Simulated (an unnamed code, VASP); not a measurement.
# YAl3N4: results and run times by method

The system is a crystal of composition YAl3N4. A run at the HSE06 level (8 atoms, 4×4×4 k mesh) took 96 s in the unnamed code, on 4 threads of an Arm Neoverse V1.

Cell: 8 atoms, space group Pm, edges of 5.161, 3.260 and 5.772 Å, angles of 90°, 89.1° and 90°, 12.14 Å³ per atom. Single points with forces, stress and bands on a path, run with the unnamed code. Settings: no spin polarisation. Each run used 4 threads of an Arm Neoverse V1.

| Method | Basis | k mesh | Gap (eV) | Pressure (GPa) | Largest force (eV/Å) | Wall time | Notes |
| --- | --- | --- | --- | --- | --- | --- | --- |
| PBE | PAW, 420 eV | 6×8×4 | 2.29 | 3.3 | 0.154 | 9.2 s | also fields on a grid |
| r²SCAN | PAW, 500 eV | 6×8×4 | 2.77 | 0.0 | 0.003 | 14 s |  |
| HSE06 | PAW, 420 eV | 4×4×4 | 3.49 | −0.8 | 0.186 | 96 s |  |
| PBE0 | PAW, 420 eV | 4×4×4 | 4.21 | −0.8 | 0.175 | 2.0 min |  |

No ratio to PBE is drawn for r²SCAN, HSE06 or PBE0, since the runs differ in settings.

Starting cell: 8 atoms, space group Pm, edges of 5.319, 3.299 and 5.712 Å, angles of 90°, 12.53 Å³ per atom. Relaxation of cell and atoms, computed with VASP 6.6.1. Settings: plane waves to 660 eV with PAW (Al, N, Y_sv); a 4×6×4 k mesh; no spin polarisation; r²SCAN. Result: relaxed volume 12.13 Å³/atom, gap 2.78 eV.

The HSE06 run was launched with `dft run input.yaml --threads 4 --pin off --max-ram 6451MiB --backend cpu --events-out ev --progress --plain --runs-dir out`.

Each time is the wall time of a single run on a shared host, where other jobs can slow it. The unnamed code was a development build of December 2026, and later builds may differ in speed. Gaps are read on the k mesh, which can miss the band edges. The results hold for the settings shown, and need not be converged.
